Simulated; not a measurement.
# CAuIO: results and run times by method

CAuIO has 4 atoms, and is taken here as neutral and with spin multiplicity 3, which need not be its ground state. A run at the PBE0-D4/def2-TZVP level (152 basis functions) took 35 s, on 2 threads of an Intel Xeon Platinum 8375C (Ice Lake). Every run below took under five minutes.

Neighbour distances: Au–I 2.55 Å, Au–C 1.93 Å, C–O 1.13 Å. Single points, computed with an electronic-structure code. Settings: def2-TZVP (152 functions); unrestricted; no search from other starts; core potential. Hardware for each run: 2 threads of an Intel Xeon Platinum 8375C (Ice Lake).

| Method | Energy (hartree) | Wall time | Notes |
| --- | --- | --- | --- |
| PBE-D4 | −546.66859 | 21 s | started from an earlier run |
| r²SCAN-D4 | −546.87236 | 74 s | started from an earlier run |
| PBE0-D4 | −546.63454 | 35 s |  |

No ratio to PBE-D4 is drawn for r²SCAN-D4 or PBE0-D4, because of different settings or a start from an earlier run.

The PBE0-D4 run was launched with `dft run in.yaml --threads 2 --pin off --events-out ev --progress --plain --max-ram 4352MiB`.

Times are wall-clock times, each measured once on a shared host, where other jobs can slow it. The program was a development build of December 2026, and later builds may differ in speed. Results belong to these settings; their convergence is not shown here.
